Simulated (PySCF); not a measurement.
# The cost of calculations on C5H7FNP

C5H7FNP (SMILES C#CP=C(F)N(C)C) has 15 atoms, and is taken here as neutral and with spin multiplicity 1. An NMR calculation at the PBE0/pcSseg-1 level (178 basis functions) finished in 24 s in PySCF, on 1 thread of an Arm Neoverse V1.

Neighbour distances include: C–P 1.74 to 1.76 Å, C–F 1.32 Å, C–N 1.35 to 1.45 Å, C–C 1.22 Å. NMR calculations, run with PySCF 2.14.0 (with in-house routines). Settings: pcSseg-1 (178 functions); density fitting. Each one ran with 1 thread of an Arm Neoverse V1.

| Method | Mean C shielding (ppm) | Mean H shielding (ppm) | HOMO–LUMO gap (eV) | Wall time | Notes |
| --- | --- | --- | --- | --- | --- |
| PBE0 | 89.4 | 28.18 | 4.92 | 24 s | continuum solvent, methanol |
| ωB97X-D | 89.0 | 28.59 | 8.21 | 32 s |  |

No cost ratio is given, since the runs differ in settings.

Times are wall-clock times, each measured once on a shared host, where other jobs can slow it. The results hold for the settings shown, and need not be converged.
